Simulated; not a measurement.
# Ti2N2 at 3 levels of theory: results, times and hardware

Ti2N2 has 4 atoms, and is taken here with a charge of +1 and with spin multiplicity 2. A run at the PBE0-D4/def2-TZVP level (152 basis functions) took 12 s, on 4 threads of an Arm Neoverse V2, building on an earlier run. Every run below took under a minute.

Neighbour distances: Ti–Ti 2.51 Å, Ti–N 1.77 Å. Single points, computed with an electronic-structure code. Settings: def2-TZVP (152 functions); unrestricted; no search from other starts; started from an earlier run. Hardware for each run: 4 threads of an Arm Neoverse V2.
- PBE-D4: 3.3 s; energy −1807.75093 hartree
- r²SCAN-D4: 12 s; energy −1808.17122 hartree
- PBE0-D4: 12 s; energy −1807.73138 hartree

No ratio to PBE-D4 is drawn for r²SCAN-D4 or PBE0-D4, because of a start from an earlier run.

The PBE0-D4 run was launched with `dft run in.yaml --threads 4 --pin off --events-out ev --progress --plain --max-ram 3916MiB`.

Times are wall-clock times, each measured once on a host shared with other jobs, which makes it rough. The program was a development build of December 2026, and later builds may differ in speed. Results belong to these settings; their convergence is not shown here.
